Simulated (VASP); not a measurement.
# The cost of calculations on MnBr2

The system is a crystal of composition MnBr2. A run at the r²SCAN+U level (3 atoms, 5×5×5 k mesh) finished in 4.0 min in VASP, with 1 MPI rank on an AMD EPYC (Zen 3). Every run below took under five minutes.

Cell: 3 atoms, space group Fm-3m, edges of 4.728 Å, angles of 60°, 24.92 Å³ per atom. Single points with populations, computed with VASP 6.6.1. Settings: spin-polarised.

| Method | Basis | k mesh | Gap (eV) | Pressure (GPa) | Net moment (μB) | Wall time | Hardware | Notes |
| --- | --- | --- | --- | --- | --- | --- | --- | --- |
| PBE | PAW (Br, Mn_pv), 500 eV | 7×7×7 | 1.35 | 2.1 | 5.00 | 90 s | 1 MPI rank, AMD EPYC (Zen 4) |  |
| PBEsol+U | PAW (Br, Mn_pv), 520 eV | 5×5×5 | none | −7.0 | 0.00 | 28 s | 1 MPI rank, Intel Xeon 6975P-C (Granite Rapids) | U = 5 eV on Mn |
| r²SCAN+U | PAW (Br, Mn_pv), 550 eV | 5×5×5 | – | 2.4 | 1.00 | 4.0 min | 1 MPI rank, AMD EPYC (Zen 3) | U = 5 eV on Mn; total moment held |

No ratio to PBE is drawn for r²SCAN+U, since the runs differ in hardware and settings. The time of r²SCAN+U includes a first step with PBE, which took 66 s.

Each step of the r²SCAN+U run was launched with `mpirun -np 1 vasp_std > vasp.out`.

Times are wall-clock times, each measured once on a host shared with other jobs, which makes it rough. Gaps are read on the k mesh, which can miss the band edges. Results belong to these settings; their convergence is not shown here.
